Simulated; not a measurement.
# How long does r²SCAN take for CH4BrFGe?

CH4BrFGe has 8 atoms, and is taken here as neutral and with spin multiplicity 1. A run at the r²SCAN-D4/def2-SVP level (112 basis functions) finished in 5.7 s, on 2 threads of an AMD EPYC (Zen 3). Every run below took under ten seconds.

Neighbour distances include: Ge–Br 2.98 Å, Ge–F 1.88 Å, Ge–C 2.04 Å, Br–H 1.39 Å. Single points, run with an electronic-structure code. Each one ran with 2 threads of an AMD EPYC (Zen 3).

| Method | Basis | Energy (hartree) | Wall time | Notes |
| --- | --- | --- | --- | --- |
| r²SCAN-D4 | def2-SVP (112 functions) | −4790.77077 | 5.7 s | no search from other starts |
| HF | STO-3G (50 functions) | −4734.13451 | 1.6 s |  |

No cost ratio is given, since the runs differ in settings.

The r²SCAN-D4/def2-SVP run was launched with `dft run input.yaml --threads 2 --pin off --max-ram 4350MiB --events-out events.jsonl --progress --plain --runs-dir runs`.

Times are wall-clock times, each measured once on a shared host, where other jobs can slow it. The program was a development build of December 2026, and later builds may differ in speed. Unless noted, its times include a search for a lower state from other starts. Results belong to these settings; their convergence is not shown here.
